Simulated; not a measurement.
# GaBrClF: results and run times by method

GaBrClF has 4 atoms, and is taken here with a charge of +1 and with spin multiplicity 2. A run at the CAM-B3LYP/def2-SVP level (96 basis functions) needed 94 s, on 1 thread of an Arm Neoverse N1. Every run below took under five minutes.

Neighbour distances: Ga–Br 2.25 Å, Ga–Cl 2.11 Å, Ga–F 1.73 Å. Single points, run with an electronic-structure code. Settings: unrestricted. Each one ran with 1 thread of an Arm Neoverse N1.
- BLYP (cc-pVTZ, 150 functions): 1.7 min; energy −5059.03546 hartree
- CAM-B3LYP (def2-SVP, 96 functions): 94 s; energy −5058.22772 hartree

No ratio is drawn from the two times, since the runs differ in settings.

The CAM-B3LYP/def2-SVP run was launched with `dft run input.yaml --threads 1 --pin off --max-ram 2610MiB --events-out events.jsonl --progress --plain --runs-dir runs`.

Times are wall-clock times, each measured once on a shared host, where other jobs can slow it. The times of the program are those of a development build of December 2026. Unless noted, its times include a search for a lower state from other starts. The results hold for the settings shown, and need not be converged.
